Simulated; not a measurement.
# CH4AlN at 6 levels of theory: results, times and hardware

CH4AlN has 7 atoms, and is taken here as neutral and with spin multiplicity 1. A run at the CCSD(T)/def2-TZVPP level (160 basis functions) finished in 16 s, on 2 threads of an Arm Neoverse V2. Every run below took under a minute.

Neighbour distances: Al–N 1.76 Å, Al–C 1.80 Å, N–H 1.01 Å, C–H 1.09 Å. Single points, computed with an electronic-structure code. Settings: def2-TZVPP (160 functions). Each run used 2 threads of an Arm Neoverse V2.
- PBE-D4: 1.3 s; energy −337.43918 hartree
- r²SCAN-D4: 2.5 s; energy −337.61028 hartree
- B3LYP-D4: 1.7 s; energy −337.72857 hartree
- PBE0-D4: 1.6 s; energy −337.46484 hartree, HOMO–LUMO gap 3.80 eV
- ωB97M-V: 6.0 s; energy −337.63117 hartree
- CCSD(T) (7 frozen orbitals): 16 s; energy −337.06213 hartree, correlation energy −0.50900 hartree

On like hardware and at like settings, r²SCAN-D4 took about 1.9 times as long as PBE-D4, ωB97M-V about 4.6 times and CCSD(T) about 12 times.

The CCSD(T) run was launched with `dft run in.yaml --threads 2 --pin off --events-out ev --progress --plain --max-ram 4352MiB`.

Times are wall-clock times, each measured once on a shared host, where other jobs can slow it. The program was a development build of December 2026, and later builds may differ in speed. Unless noted, its times include a search for a lower state from other starts. The results hold for the settings shown, and need not be converged.
